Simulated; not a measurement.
What r²SCAN and CCSD(T) cost for C3H6B2O2

C3H6B2O2 (SMILES BOC1C=CBO1) has 13 atoms, and is taken here as neutral and with spin multiplicity 1. A run at the CCSD(T)/def2-SVP level (128 basis functions) took 24 s, on 2 threads of an Intel Xeon at 2.7 GHz.

Neighbour distances include: C–O 1.41 to 1.42 Å, B–O 1.35 to 1.37 Å, C–C 1.35 to 1.51 Å, B–C 1.56 Å. Single points, run with an electronic-structure code. Each one ran with 2 threads of an Intel Xeon at 2.7 GHz.

Method   Basis                       Energy (hartree)  Correlation energy (hartree)  Wall time  Notes
MP2      def2-TZVPP (301 functions)  −317.50739        −1.13083                      12 s       7 frozen orbitals
CCSD(T)  def2-SVP (128 functions)    −317.01205        −0.99991                      24 s       7 frozen orbitals

No cost ratio is given, since the runs differ in settings.

Another geometry was used too. Neighbour distances include: C–O 1.40 to 1.41 Å, B–O 1.32 to 1.35 Å, C–C 1.33 to 1.51 Å, B–C 1.57 Å. Single point, computed with an electronic-structure code. Settings: def2-SVP (128 functions); no search from other starts. r²SCAN-D4 took 2.3 s on 2 threads of an Intel Xeon at 2.7 GHz. Result: energy −317.70098 hartree.

The CCSD(T)/def2-SVP run was launched with:
    dft run input.yaml --threads 2 --pin off --max-ram 4350MiB --events-out events.jsonl --progress --plain --runs-dir runs

Each time is the wall time of a single run on a host shared with other jobs, which makes it rough. The program was a development build of December 2026, and later builds may differ in speed. Unless noted, its times include a search for a lower state from other starts. Results belong to these settings; their convergence is not shown here.
